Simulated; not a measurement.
# What PBE and PBE0 cost for Sr4O4

Sr4O4 has 8 atoms, and is taken here with a charge of −1 and with spin multiplicity 2. A run at the PBE0-D4/def2-TZVPD level (292 basis functions) finished in 28 s, on 4 threads of an Arm Neoverse V1, building on an earlier run. Every run below took under a minute.

Neighbour distances: Sr–Sr 2.99 to 4.08 Å, Sr–O 2.21 to 2.39 Å. Single points, run with an electronic-structure code. Settings: def2-TZVPD (292 functions); unrestricted; no search from other starts; core potential; started from an earlier run. Each one ran with 4 threads of an Arm Neoverse V1.
- PBE-D4: 15 s; energy −423.93496 hartree
- PBE0-D4: 28 s; energy −423.85217 hartree

No cost ratio is given, because of a start from an earlier run. The highest filled level lies above zero in at least one run, where the extra charge is then held only by the finite basis.

The PBE0-D4 run was launched with `dft run in.yaml --threads 4 --pin off --events-out ev --progress --plain --max-ram 4787MiB`.

Each time is the wall time of a single run on a shared host, where other jobs can slow it. The program was a development build of December 2026, and later builds may differ in speed. The results hold for the settings shown, and need not be converged.
